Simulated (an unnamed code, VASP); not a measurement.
# K2GeSe3: PBEsol and r²SCAN

The system is a crystal of composition K2GeSe3. A relaxation of cell and atoms at the r²SCAN+rVV10 level (6 atoms, 12×12×2 k mesh) finished in 63 min in VASP, with 1 MPI rank on an Intel Xeon.

Starting cell: 6 atoms, space group P-3m1, edges of 3.855, 3.855 and 12.456 Å, angles of 90°, 90° and 120°, 26.72 Å³ per atom. Relaxation of cell and atoms, run with VASP 6.6.1. Settings: plane waves to 550 eV with PAW (Ge_d, K_sv, Se); a 12×12×2 k mesh; no spin polarisation. r²SCAN+rVV10 took 63 min with 1 MPI rank on an Intel Xeon. Result: relaxed volume 27.02 Å³/atom, no gap.

The time of r²SCAN+rVV10 includes a first relaxation with PBE, which took 17 min.

Starting cell: 12 atoms, space group P1, edges of 7.736, 3.834 and 12.419 Å, angles of 89.1°, 89.5° and 120.1°, 26.56 Å³ per atom. Relaxation of cell and atoms, run with the unnamed code. Settings: plane waves to 420 eV with PAW; a 6×6×2 k mesh; no spin polarisation; PBEsol. Result: relaxed volume 27.67 Å³/atom, no gap.

Each step of the r²SCAN+rVV10 run was launched with `mpirun -np 1 vasp_std > vasp.out`.

Each time is the wall time of a single run on a host shared with other jobs, which makes it rough. The unnamed code was a development build of December 2026. The results hold for the settings shown, and need not be converged.
